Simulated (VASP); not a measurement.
# Mg15NiH32 at 2 levels of theory: results, times and hardware

The system is a supercell of composition Mg15NiH32. A run at the HSE06 level (48 atoms, 1×1×1 shifted k mesh) needed 2.8 min in VASP, on one NVIDIA H100 GPU and 1 MPI rank on an AMD EPYC 7R13 (Zen 3).

Cell: 48 atoms, edges of 8.549 Å, angles of 116.9°, 101.8° and 110.1°, 9.85 Å³ per atom. Single points with forces and stress, computed with VASP 6.6.1. Settings: plane waves to 520 eV with PAW (H, Mg, Ni); a 1×1×1 shifted k mesh; no spin polarisation.

| Method | Gap (eV) | Pressure (GPa) | Largest force (eV/Å) | Wall time | Hardware | Notes |
| --- | --- | --- | --- | --- | --- | --- |
| PBEsol | – | −1.6 | 0.023 | 1.9 min | 1 MPI rank, Intel Xeon 6975P-C (Granite Rapids) |  |
| HSE06 | 2.28 | −1.6 | 0.534 | 2.8 min | 1 × NVIDIA H100 + 1 MPI rank, AMD EPYC 7R13 (Zen 3) | PRECFOCK = Fast |

No cost ratio is given, since the runs differ in hardware. The time of HSE06 includes a first step with PBE, which took 35 s. A busy host probably lengthened the run of PBEsol.

Each step of the HSE06 run was launched with `mpirun -np 1 vasp_std > vasp.out`.

Each time is the wall time of a single run on a shared host, where other jobs can slow it. Other jobs may have used the GPU too. Gaps lie between the cell's highest filled and lowest empty level on the k mesh. The 1×1×1 mesh is coarse, and a denser one would cost more. Results belong to these settings; their convergence is not shown here.
